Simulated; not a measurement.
# Timings for NaSi11O24: PBE, HSE06 and more

The system is a supercell of composition NaSi11O24 with a charge of −2 per cell. A run at the HSE06 level (36 atoms, 1×1×1 shifted k mesh) finished in 3.3 min, on 8 threads of an AMD EPYC 7R43 (Zen 3), building on an earlier run. Every run below took under five minutes.

Cell: 36 atoms, edges of 7.454, 7.454 and 10.042 Å, angles of 70.3°, 70.3° and 71.4°, 13.36 Å³ per atom. Single points with forces, run with an electronic-structure code. Settings: a 1×1×1 shifted k mesh; spin-polarised; total moment held. Hardware for each run: 8 threads of an AMD EPYC 7R43 (Zen 3).

| Method | Basis | Gap (eV) | Largest force (eV/Å) | Net moment (μB) | Wall time | Notes |
| --- | --- | --- | --- | --- | --- | --- |
| LDA | PAW (an earlier set), 420 eV | 0.05 | 0.480 | 1.00 | 6.5 s |  |
| PBE | PAW (an earlier set), 550 eV | 0.06 | 0.033 | 1.00 | 8.3 s |  |
| r²SCAN | PAW (an earlier set), 500 eV | 0.08 | 0.618 | 1.00 | 14 s |  |
| HSE06 | PAW (an earlier set), 420 eV | 0.42 | 1.024 | 1.00 | 3.3 min | started from an earlier run; also populations, field gradients and analysis of states |

No ratio to PBE is drawn for r²SCAN or HSE06, since the runs differ in settings. The gap is 0.37 eV wider with HSE06 than with LDA. At one k point in this cell, the results of HSE06 may be off.

The HSE06 run was launched with `dft run input.yaml --threads 8 --pin off --max-ram 18841MiB --backend cpu --events-out ev --progress --plain --runs-dir out`.

Each time is the wall time of a single run on a shared host, where other jobs can slow it. The program was a development build of December 2026, and later builds may differ in speed. With spin, its times can include a search for a lower state. Gaps lie between the cell's highest filled and lowest empty level on the k mesh. The 1×1×1 mesh is coarse, and a denser one would cost more. The results hold for the settings shown, and need not be converged.
